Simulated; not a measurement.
# How long does CCSD(T) take for LiGaHF?

LiGaHF has 4 atoms, and is taken here as neutral and with spin multiplicity 1. A run at the CCSD(T)/def2-TZVPP level (112 basis functions) took 6.5 s, on 2 threads of an Intel Xeon Platinum 8259CL (Cascade Lake). Every run below took under ten seconds.

Neighbour distances include: Ga–F 2.01 Å, Li–Ga 2.65 Å, Li–F 1.69 Å, Ga–H 1.88 Å. Single points, computed with an electronic-structure code. Settings: def2-TZVPP (112 functions). Each run used 2 threads of an Intel Xeon Platinum 8259CL (Cascade Lake).

| Method | Energy (hartree) | Correlation energy (hartree) | HOMO–LUMO gap (eV) | Wall time | Notes |
| --- | --- | --- | --- | --- | --- |
| PBE-D4 | −2032.53338 | – | – | 1.1 s |  |
| r²SCAN-D4 | −2032.88153 | – | – | 2.0 s |  |
| B3LYP-D4 | −2033.01139 | – | – | 1.3 s |  |
| PBE0-D4 | −2032.57108 | – | 4.65 | 1.1 s |  |
| ωB97M-V | −2032.80446 | – | – | 3.5 s |  |
| CCSD(T) | −2031.38218 | −0.54425 | – | 6.5 s | 10 frozen orbitals |

On like hardware and at like settings, r²SCAN-D4 took about 2.0 times as long as PBE-D4, ωB97M-V about 3.3 times and CCSD(T) about 6.2 times.

The CCSD(T) run was launched with `dft run in.yaml --threads 2 --pin off --events-out ev --progress --plain --max-ram 4352MiB`.

Each time is the wall time of a single run on a shared host, where other jobs can slow it. The program was a development build of December 2026, and later builds may differ in speed. Unless noted, its times include a search for a lower state from other starts. Results belong to these settings; their convergence is not shown here.
